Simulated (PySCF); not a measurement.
# Timings for C7H10NO: BHandHLYP and ωB97X

C7H10NO has 19 atoms, and is taken here with a charge of +1 and with spin multiplicity 3, which need not be its ground state. A run at the ωB97X-D3(BJ)/ma-def2-SVP level (212 basis functions) needed 56 s in PySCF, on 1 thread of an Intel Xeon Platinum 8375C (Ice Lake). Every run below took under a minute.

Neighbour distances: C–O 1.20 Å, C–N 1.27 to 1.37 Å, C–C 1.42 to 1.54 Å, C–H 1.09 to 1.10 Å. Single points, computed with PySCF 2.14.0 (with in-house routines). Settings: unrestricted; density fitting.
- BHandHLYP (def2-SVP, 176 functions): 22 s on 1 thread of an Intel Xeon 6975P-C (Granite Rapids); energy −401.79621 hartree
- ωB97X-D3(BJ) (ma-def2-SVP, 212 functions): 56 s on 1 thread of an Intel Xeon Platinum 8375C (Ice Lake); energy −402.21818 hartree

No cost ratio is given, since the runs differ in hardware and settings.

Times are wall-clock times, each measured once on a host shared with other jobs, which makes it rough. The results hold for the settings shown, and need not be converged.
